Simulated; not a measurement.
# Pd2O: results and run times by method

Pd2O has 3 atoms, and is taken here as neutral and with spin multiplicity 3, which need not be its ground state. A run at the PBE0-D4/def2-TZVP level (111 basis functions) finished in 11 s, on 4 threads of an Arm Neoverse V2. Every run below took under a minute.

Neighbour distances: Pd–O 1.85 Å. Single points, computed with an electronic-structure code. Settings: def2-TZVP (111 functions); unrestricted; no search from other starts; core potential. Each run used 4 threads of an Arm Neoverse V2.
- PBE-D4 (started from an earlier run): 1.7 s; energy −330.98580 hartree
- r²SCAN-D4 (started from an earlier run): 3.8 s; energy −331.05449 hartree
- PBE0-D4: 11 s; energy −330.88471 hartree

No ratio to PBE-D4 is drawn for r²SCAN-D4 or PBE0-D4, because of different settings or a start from an earlier run.

The PBE0-D4 run was launched with `dft run in.yaml --threads 4 --pin off --events-out ev --progress --plain --max-ram 3916MiB`.

Times are wall-clock times, each measured once on a host shared with other jobs, which makes it rough. The program was a development build of December 2026, and later builds may differ in speed. The results hold for the settings shown, and need not be converged.
